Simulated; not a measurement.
# How long does RPA@PBE take for Mg2Se2?

Mg2Se2 has 4 atoms, and is taken here as neutral and with spin multiplicity 3, which need not be its ground state. A run at the RPA@PBE/def2-TZVP level (160 basis functions) took 5.5 s, on 4 threads of an Arm Neoverse V2, building on an earlier run. Every run below took under a minute.

Neighbour distances: Mg–Se 2.52 Å, Mg–Mg 3.11 Å. Single points, computed with an electronic-structure code. Settings: def2-TZVP (160 functions); unrestricted; no search from other starts; started from an earlier run. Each run used 4 threads of an Arm Neoverse V2.

| Method | Energy (hartree) | Correlation energy (hartree) | Wall time | Notes |
| --- | --- | --- | --- | --- |
| BLYP-D4 | −5203.45977 | – | 3.4 s |  |
| PBE-D4 | −5202.40359 | – | 3.7 s |  |
| r²SCAN-D4 | −5203.29307 | – | 9.5 s |  |
| B3LYP-D4 | −5203.47323 | – | 6.0 s |  |
| PBE0-D4 | −5202.58356 | – | 7.5 s |  |
| r²SCANh-D4 | −5203.27947 | – | 9.5 s |  |
| B2PLYP | −5202.46204 | – | 21 s | 20 frozen orbitals |
| MP2 | −5199.89488 | −0.88448 | 7.5 s | 20 frozen orbitals |
| RPA@PBE | −5200.33096 | −1.38993 | 5.5 s | 20 frozen orbitals |

No ratio to PBE-D4 is drawn for the higher levels, because of a start from an earlier run.

The RPA@PBE run was launched with `dft run in.yaml --threads 4 --pin off --events-out ev --progress --plain --max-ram 3916MiB`.

Times are wall-clock times, each measured once on a host shared with other jobs, which makes it rough. The program was a development build of December 2026, and later builds may differ in speed. Results belong to these settings; their convergence is not shown here.
